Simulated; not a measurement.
# What PBE and CCSD(T) cost for C4H7NO

C4H7NO (SMILES CC1=NCCO1) has 13 atoms, and is taken here as neutral and with spin multiplicity 3, which need not be its ground state. A run at the CCSD(T)/cc-pVDZ level (119 basis functions) needed 8.1 min, on 1 thread of an Arm Neoverse V2. Every run below took under ten minutes.

Neighbour distances: C–O 1.36 to 1.43 Å, C–N 1.26 to 1.46 Å, C–C 1.48 to 1.54 Å, C–H 1.09 Å. Single points, computed with an electronic-structure code. Settings: cc-pVDZ (119 functions); unrestricted. Each one ran with 1 thread of an Arm Neoverse V2.

| Method | Energy (hartree) | Correlation energy (hartree) | Wall time | Notes |
| --- | --- | --- | --- | --- |
| BLYP | −286.31627 | – | 28 s |  |
| PBE | −286.08541 | – | 25 s |  |
| r²SCAN | −286.28402 | – | 43 s |  |
| HF | −284.71390 | – | 14 s |  |
| B3LYP | −286.43480 | – | 24 s |  |
| PBE0 | −286.11348 | – | 23 s |  |
| ωB97X | −286.36152 | – | 2.0 min |  |
| B2PLYP | −286.13103 | – | 35 s | 6 frozen orbitals |
| MP2 | −285.54923 | −0.83533 | 11 s | 6 frozen orbitals |
| CCSD(T) | −285.64348 | −0.92958 | 8.1 min | 6 frozen orbitals |

No ratio to PBE is drawn for the higher levels, because of different settings or searches for a lower state. MP2 gives 90 % of the correlation energy of CCSD(T).

The CCSD(T) run was launched with `dft run job.yaml --threads 1 --pin off --max-ram 3480MiB --events-out events.jsonl --progress --plain --runs-dir runs`.

Each time is the wall time of a single run on a shared host, where other jobs can slow it. The times of the program are those of a development build of December 2026. Unless noted, its times include a search for a lower state from other starts. The results hold for the settings shown, and need not be converged.
